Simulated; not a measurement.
# Timings for YMn3N4: PBE and r²SCAN

The system is a crystal of composition YMn3N4. A run at the r²SCAN level (8 atoms, 10×10×4 k mesh) finished in 2.0 min, on 1 thread of an Intel Xeon Platinum 8375C (Ice Lake). Every run below took under five minutes.

Starting cell: 8 atoms, space group P4/mmm, edges of 3.891, 3.891 and 7.933 Å, angles of 90°, 15.01 Å³ per atom. Relaxation of cell and atoms, computed with an electronic-structure code. Further output: populations. Settings: plane waves to 420 eV with PAW; a 3×3×2 k mesh; spin-polarised. PBE took 52 s on 1 thread of an Intel Xeon Platinum 8375C (Ice Lake). Result: relaxed volume 12.99 Å³/atom, no gap, net moment 8.33 μB.

Another cell: 8 atoms, space group P4/mmm, edges of 3.185, 3.185 and 8.535 Å, angles of 90°, 10.82 Å³ per atom. Single point with forces, stress and populations, computed with an electronic-structure code. Settings: plane waves to 500 eV with PAW; a 10×10×4 k mesh; spin-polarised. r²SCAN took 2.0 min on 1 thread of an Intel Xeon Platinum 8375C (Ice Lake). Result: no gap, pressure 3.0 GPa, largest force 0.094 eV/Å, net moment 11.69 μB.

The r²SCAN run was launched with `dft run input.yaml --threads 1 --pin off --max-ram 2560MiB --backend cpu --events-out ev --progress --plain --runs-dir out`.

Each time is the wall time of a single run on a shared host, where other jobs can slow it. The program was a development build of December 2026, and later builds may differ in speed. With spin, its times can include a search for a lower state. The 3×3×2 mesh is coarse, and a denser one would cost more. Some runs may not have reached the lowest state. Results belong to these settings; their convergence is not shown here.
